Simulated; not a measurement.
# The cost of calculations on GeH4O2Cl2

GeH4O2Cl2 has 9 atoms, and is taken here as neutral and with spin multiplicity 1. A geometry optimisation at the B3LYP/def2-SVP level (116 basis functions) needed 36 s, on 4 threads of an AMD EPYC 7B13 (Zen 3).

Neighbour distances at the start include: Ge–Cl 2.18 Å, Ge–O 1.76 to 1.77 Å, Ge–H 1.54 Å, Cl–H 1.33 Å. No bond of normal length joins GeH3O2Cl and HCl, which come within 1.87 Å. Geometry optimisation, computed with an electronic-structure code. Settings: def2-SVP (116 functions). B3LYP took 36 s on 4 threads of an AMD EPYC 7B13 (Zen 3). Result: energy −3149.75758 hartree, dipole 3.15 D.

Neighbour distances at the start include: Ge–Cl 2.15 Å, Ge–O 1.74 Å, Ge–H 1.53 Å, Cl–H 1.32 Å. No bond of normal length joins GeH3O2Cl and HCl, which come within 1.87 Å. Geometry optimisation, run with an electronic-structure code. Settings: def2-SVP (116 functions). HF took 67 s on 2 threads of an Arm Neoverse V1. Result: energy −3145.85344 hartree, dipole 3.53 D.

The B3LYP run was launched with `dft run input.yaml --threads 4 --pin off --max-ram 5120MiB --backend cpu --events-out ev --progress --plain --runs-dir out`.

Times are wall-clock times, each measured once on a shared host, where other jobs can slow it. The program was a development build of December 2026, and later builds may differ in speed. Unless noted, its times include a search for a lower state from other starts. The results hold for the settings shown, and need not be converged.
